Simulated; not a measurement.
The cost of calculations on CaPbF6

The system is a crystal of composition CaPbF6. A run at the r²SCAN level (16 atoms, 6×6×4 k mesh) took 83 s, on 1 thread of an Intel Xeon Platinum 8259CL (Cascade Lake).

Cell: 16 atoms, space group P4_2/mcm, edges of 5.197, 5.197 and 8.790 Å, angles of 90°, 14.84 Å³ per atom. Single points with forces and stress, run with an electronic-structure code. Settings: no spin polarisation. Each run used 1 thread of an Intel Xeon Platinum 8259CL (Cascade Lake).

Method  Basis        k mesh  Gap (eV)  Pressure (GPa)  Largest force (eV/Å)  Wall time
PBE     PAW, 420 eV  4×4×2   2.87      0.0             0.001                 17 s
r²SCAN  PAW, 500 eV  6×6×4   3.45      −4.4            0.329                 83 s

No cost ratio is given, since the runs differ in settings.

The r²SCAN run was launched with:
    dft run input.yaml --threads 1 --pin off --max-ram 2560MiB --backend cpu --events-out ev --progress --plain --runs-dir out

Times are wall-clock times, each measured once on a host shared with other jobs, which makes it rough. The program was a development build of December 2026, and later builds may differ in speed. Gaps are read on the k mesh, which can miss the band edges. The results hold for the settings shown, and need not be converged.
